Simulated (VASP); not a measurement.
# What PBE and r²SCAN cost for Si3Bi2TeSe2

The system is a crystal of composition Si3Bi2TeSe2. A run at the r²SCAN level (8 atoms, 12×12×4 k mesh) finished in 42 min in VASP, with 1 MPI rank on an AMD EPYC (Zen 5).

Cell: 8 atoms, space group P3m1, edges of 4.040, 4.040 and 14.910 Å, angles of 90°, 90° and 120°, 26.35 Å³ per atom. Single points with forces and stress, computed with VASP 6.6.1. Settings: a 12×12×4 k mesh; no spin polarisation.
- PBE (plane waves to 520 eV with PAW (Bi_d, Se, Si, Te); also fields on a grid): 5.0 min with 1 MPI rank on an Intel Xeon 6975P-C (Granite Rapids); no gap, pressure 0.0 GPa, largest force 0.010 eV/Å
- r²SCAN (plane waves to 550 eV with PAW (Bi_d, Se, Si, Te)): 42 min with 1 MPI rank on an AMD EPYC (Zen 5); gap 0.12 eV, pressure −0.8 GPa, largest force 0.372 eV/Å

No ratio is drawn from the two times, since the runs differ in hardware and settings. The time of r²SCAN includes a first step with PBE, which took 8.3 min.

Each step of the r²SCAN run was launched with `mpirun -np 1 vasp_std > vasp.out`.

Times are wall-clock times, each measured once on a host shared with other jobs, which makes it rough. Gaps are read on the k mesh, which can miss the band edges. The results hold for the settings shown, and need not be converged.
